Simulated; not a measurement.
# ZnF2: results and run times by method

ZnF2 has 3 atoms, and is taken here as neutral and with spin multiplicity 3, which need not be its ground state. A run at the CCSD(T)/def2-TZVPP level (126 basis functions) finished in 18 s, on 4 threads of an Arm Neoverse V1, building on an earlier run. Every run below took under a minute.

Neighbour distances: Zn–F 1.95 Å. Single points, computed with an electronic-structure code. Settings: unrestricted; no search from other starts. Each run used 4 threads of an Arm Neoverse V1.

| Method | Basis | Energy (hartree) | Correlation energy (hartree) | Wall time | Notes |
| --- | --- | --- | --- | --- | --- |
| LDA | def2-TZVP (110 functions) | −1974.90849 | – | 0.65 s | started from an earlier run |
| PBE-D4 | def2-TZVP (110 functions) | −1978.62746 | – | 1.1 s | started from an earlier run |
| r²SCAN-D4 | def2-TZVP (110 functions) | −1978.98445 | – | 2.9 s | started from an earlier run |
| HF | 6-31G (45 functions) | −1976.26054 | – | 0.40 s |  |
| CAM-B3LYP-D4 | def2-TZVP (110 functions) | −1979.13864 | – | 1.8 s | started from an earlier run |
| LC-ωPBE | def2-TZVP (110 functions) | −1978.72320 | – | 1.6 s | started from an earlier run |
| r²SCANh-D4 | def2-TZVP (110 functions) | −1978.95372 | – | 3.1 s | started from an earlier run |
| PBE-QIDH | def2-TZVP (110 functions) | −1978.31771 | – | 2.2 s | 11 frozen orbitals; started from an earlier run |
| MP2 | def2-TZVP (110 functions) | −1977.54540 | −0.86727 | 1.6 s | 11 frozen orbitals; started from an earlier run |
| RPA@PBE | def2-TZVP (110 functions) | −1977.87391 | −1.27764 | 1.8 s | 11 frozen orbitals; started from an earlier run |
| CCSD(T) | def2-TZVPP (126 functions) | −1977.63529 | −0.95666 | 18 s | 11 frozen orbitals; started from an earlier run |

No ratio to PBE-D4/def2-TZVP is drawn for the higher levels, because of different settings or a start from an earlier run. The T1 diagnostic reaches 0.054, so coupled cluster is less dependable here than usual.

The CCSD(T)/def2-TZVPP run was launched with `dft run in.yaml --threads 4 --pin off --events-out ev --progress --plain --max-ram 3916MiB`.

Each time is the wall time of a single run on a shared host, where other jobs can slow it. The times of the program are those of a development build of December 2026. Results belong to these settings; their convergence is not shown here.
